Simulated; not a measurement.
# C4H10CaO: results and run times by method

C4H10CaO has 16 atoms, and is taken here as neutral and with spin multiplicity 1. A run at the r²SCAN-D4/def2-SVP level (144 basis functions) finished in 13 s, on 2 threads of an AMD EPYC (Zen 3). Every run below took under a minute.

Neighbour distances include: Ca–O 1.93 Å, Ca–C 2.69 to 3.10 Å, C–O 1.37 Å, C–C 1.52 to 1.54 Å. Single points, computed with an electronic-structure code. Each run used 2 threads of an AMD EPYC (Zen 3).

| Method | Basis | Energy (hartree) | Wall time | Notes |
| --- | --- | --- | --- | --- |
| r²SCAN-D4 | def2-SVP (144 functions) | −910.80612 | 13 s | no search from other starts |
| HF | STO-3G (48 functions) | −899.11162 | 1.8 s |  |

No cost ratio is given, since the runs differ in settings.

The r²SCAN-D4/def2-SVP run was launched with `dft run input.yaml --threads 2 --pin off --max-ram 4350MiB --events-out events.jsonl --progress --plain --runs-dir runs`.

Times are wall-clock times, each measured once on a shared host, where other jobs can slow it. The program was a development build of December 2026, and later builds may differ in speed. Unless noted, its times include a search for a lower state from other starts. The results hold for the settings shown, and need not be converged.
